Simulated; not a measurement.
# The cost of calculations on C4H2FNO2

C4H2FNO2 (SMILES N#CC1OC(F)=C1O) has 10 atoms, and is taken here as neutral and with spin multiplicity 1. A run at the CCSD(T)/def2-SVP level (122 basis functions) took 63 s, on 2 threads of an Intel Xeon at 2.5 GHz (Skylake/Cascade Lake). Every run below took under five minutes.

Neighbour distances include: C–F 1.30 Å, C–O 1.34 to 1.47 Å, C–N 1.16 Å, C–C 1.34 to 1.54 Å. Single points, run with an electronic-structure code. Hardware for each run: 2 threads of an Intel Xeon at 2.5 GHz (Skylake/Cascade Lake).
- MP2 (def2-TZVPP, 276 functions; 8 frozen orbitals): 40 s; energy −457.83406 hartree, correlation energy −1.51104 hartree
- CCSD(T) (def2-SVP, 122 functions; 8 frozen orbitals): 63 s; energy −457.04831 hartree, correlation energy −1.27488 hartree

No cost ratio is given, since the runs differ in settings.

Another geometry was used too. Neighbour distances include: C–F 1.32 Å, C–O 1.34 to 1.45 Å, C–N 1.14 Å, C–C 1.33 to 1.52 Å. Single point, computed with an electronic-structure code. Settings: def2-SVP (122 functions); no search from other starts. r²SCAN-D4 took 6.6 s on 2 threads of an Intel Xeon at 2.5 GHz (Skylake/Cascade Lake). Result: energy −457.97103 hartree, HOMO–LUMO gap 4.36 eV.

The CCSD(T)/def2-SVP run was launched with `dft run input.yaml --threads 2 --pin off --max-ram 5220MiB --events-out events.jsonl --progress --plain --runs-dir runs`.

Times are wall-clock times, each measured once on a shared host, where other jobs can slow it. The times of the program are those of a development build of December 2026. Unless noted, its times include a search for a lower state from other starts. The results hold for the settings shown, and need not be converged.
